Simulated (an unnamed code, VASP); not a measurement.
The cost of calculations on Ta12N20F

The system is a supercell of composition Ta12N20F. A run at the HSE06 level (33 atoms, 1×1×1 shifted k mesh) finished in 52 s in the unnamed code, on 8 threads of an Intel Xeon Platinum 8488C (Sapphire Rapids).

Cell: 33 atoms, edges of 5.462, 10.924 and 10.235 Å, angles of 90°, 90° and 138.4°, 12.28 Å³ per atom. Single points with forces, run with the unnamed code. Settings: a 1×1×1 shifted k mesh; spin-polarised; total moment held. Hardware for each run: 8 threads of an Intel Xeon Platinum 8488C (Sapphire Rapids).

Method  Basis                         Gap (eV)  Largest force (eV/Å)  Net moment (μB)  Wall time
LDA     PAW (an earlier set), 420 eV  0.42      0.198                 1.00             4.7 s
r²SCAN  PAW (an earlier set), 500 eV  0.99      0.552                 1.00             10 s
HSE06   PAW (an earlier set), 420 eV  1.85      0.799                 1.00             52 s

No ratio to LDA is drawn for r²SCAN or HSE06, because of different settings or searches for a lower state. From LDA to HSE06 the gap goes from 0.42 to 1.85 eV. At one k point in this cell, the results of HSE06 may be off.

Cell: 33 atoms, edges of 5.462, 10.924 and 10.235 Å, angles of 90°, 90° and 138.4°, 12.28 Å³ per atom. Its atoms' positions may differ from those above. Single points with forces, stress and populations, computed with VASP 6.6.1. Settings: a 1×1×1 k mesh; spin-polarised; total moment held.

Method   Basis                      Pressure (GPa)  Largest force (eV/Å)  Net moment (μB)  Hardware                                              Notes
PBEsol   PAW (F, N, Ta_pv), 520 eV  1.5             0.075                 1.00             1 MPI rank, Intel Xeon
r²SCANh  PAW (F, N, Ta_pv), 580 eV  2.1             0.434                 1.00             1 × NVIDIA H100 + 4 MPI ranks, AMD EPYC 7R13 (Zen 3)  PRECFOCK = Fast

The HSE06 run was launched with:
    dft run input.yaml --threads 8 --pin off --max-ram 19783MiB --backend cpu --events-out ev --progress --plain --runs-dir out

Times are wall-clock times, each measured once on a host shared with other jobs, which makes it rough. The unnamed code was a development build of December 2026, and later builds may differ in speed. With spin, its times can include a search for a lower state. Gaps lie between the cell's highest filled and lowest empty level on the k mesh. The 1×1×1 mesh is coarse, and a denser one would cost more. Results belong to these settings; their convergence is not shown here.
